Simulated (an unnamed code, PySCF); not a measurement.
# Timings for BSi2NH7Br: OPBE, CCSD(T) and more

BSi2NH7Br (SMILES BN([SiH3])[SiH2]Br) has 12 atoms, and is taken here as neutral and with spin multiplicity 1. A run at the CCSD(T)/def2-SVP level (131 basis functions) finished in 42 s in the unnamed code, on 2 threads of an Intel Xeon at 2.5 GHz (Skylake/Cascade Lake).

Neighbour distances include: Si–Br 2.20 Å, Si–N 1.74 to 1.77 Å, B–N 1.41 Å, Si–H 1.45 to 1.47 Å. TDDFT calculations with polarisability, computed with PySCF 2.14.0 (with in-house routines). Settings: density fitting. Each run used 1 thread of an Intel Xeon Platinum 8488C (Sapphire Rapids).

| Method | Basis | Lowest singlet excitation (eV) | HOMO–LUMO gap (eV) | Notes |
| --- | --- | --- | --- | --- |
| OPBE | cc-pVDZ (126 functions) | 5.84 | 5.81 | 6 singlets; Tamm–Dancoff |
| PBE0 | def2-SVPD (185 functions) | 6.43 | 7.78 | 6 singlets and 2 triplets |

Another geometry was used too. Neighbour distances include: Si–Br 2.25 Å, Si–N 1.76 to 1.79 Å, B–N 1.42 Å, Si–H 1.48 to 1.49 Å. Single points, run with the unnamed code. Hardware for each run: 2 threads of an Intel Xeon at 2.5 GHz (Skylake/Cascade Lake).

| Method | Basis | Energy (hartree) | Correlation energy (hartree) | Wall time | Notes |
| --- | --- | --- | --- | --- | --- |
| MP2 | def2-TZVPP (292 functions) | −3234.50785 | −0.83380 | 35 s | 21 frozen orbitals |
| CCSD(T) | def2-SVP (131 functions) | −3233.81144 | −0.75652 | 42 s | 21 frozen orbitals |

No cost ratio is given, since the runs differ in settings.

Neighbour distances include: Si–Br 2.20 Å, Si–N 1.74 to 1.77 Å, B–N 1.41 Å, Si–H 1.45 to 1.47 Å. Single point, run with the unnamed code. Settings: def2-SVP (131 functions); no search from other starts. r²SCAN-D4 took 8.4 s on 2 threads of an Intel Xeon at 2.5 GHz (Skylake/Cascade Lake). Result: energy −3236.38647 hartree, HOMO–LUMO gap 6.30 eV.

The CCSD(T)/def2-SVP run was launched with `dft run input.yaml --threads 2 --pin off --max-ram 5220MiB --events-out events.jsonl --progress --plain --runs-dir runs`.

Times are wall-clock times, each measured once on a host shared with other jobs, which makes it rough. The times of the unnamed code are those of a development build of December 2026. Unless noted, its times include a search for a lower state from other starts. Results belong to these settings; their convergence is not shown here.
